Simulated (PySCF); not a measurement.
# C7H9NO at 2 levels of theory: results, times and hardware

C7H9NO (SMILES C#CC1CC(NC=O)C1) has 18 atoms, and is taken here as neutral and with spin multiplicity 1. An NMR calculation at the PBE0/pcSseg-1 level (198 basis functions) needed 35 s in PySCF, on 1 thread of an Arm Neoverse V1.

Neighbour distances include: C–O 1.20 Å, C–N 1.35 to 1.44 Å, C–C 1.20 to 1.55 Å, N–H 1.01 Å. NMR calculations, computed with PySCF 2.14.0 (with in-house routines). Settings: pcSseg-1 (198 functions); density fitting. Each run used 1 thread of an Arm Neoverse V1.
- PBE0 (continuum solvent, cyclohexane): 35 s; mean C shielding 120.2 ppm, mean H shielding 28.08 ppm, HOMO–LUMO gap 8.07 eV
- WP04: 29 s; mean C shielding 109.0 ppm, mean H shielding 28.57 ppm, HOMO–LUMO gap 6.96 eV

No ratio is drawn from the two times, since the runs differ in settings.

Times are wall-clock times, each measured once on a host shared with other jobs, which makes it rough. The results hold for the settings shown, and need not be converged.
